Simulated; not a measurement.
# How long does r²SCAN take for AgInP2S6?

The system is a slab of composition AgInP2S6. A relaxation of the atoms and part of the cell at the r²SCAN level (10 atoms, 6×6×1 k mesh) finished in 3.0 min, on 8 threads of an Intel Xeon at 2.5 GHz (Skylake/Cascade Lake).

Starting cell: 10 atoms, edges of 6.259, 6.259 and 26.810 Å, angles of 90°, 90° and 120°. Relaxations of the atoms and part of the cell, run with an electronic-structure code. Settings: a 6×6×1 k mesh; no spin polarisation. Each one ran with 8 threads of an Intel Xeon at 2.5 GHz (Skylake/Cascade Lake).
- PBE-D3(BJ) (plane waves to 420 eV with PAW (an earlier set)): 81 s; gap 1.41 eV
- PBEsol (plane waves to 420 eV with PAW (an earlier set)): 72 s; gap 1.38 eV
- r²SCAN (plane waves to 500 eV with PAW (an earlier set)): 3.0 min; gap 1.79 eV

No ratio to PBE-D3(BJ) is drawn for r²SCAN, since the runs differ in settings.

The r²SCAN run was launched with `dft run input.yaml --threads 8 --pin off --max-ram 22528MiB --backend cpu --events-out ev --progress --plain --runs-dir out`.

Each time is the wall time of a single run on a host shared with other jobs, which makes it rough. The program was a development build of December 2026, and later builds may differ in speed. Gaps lie between the cell's highest filled and lowest empty level on the k mesh. Results belong to these settings; their convergence is not shown here.
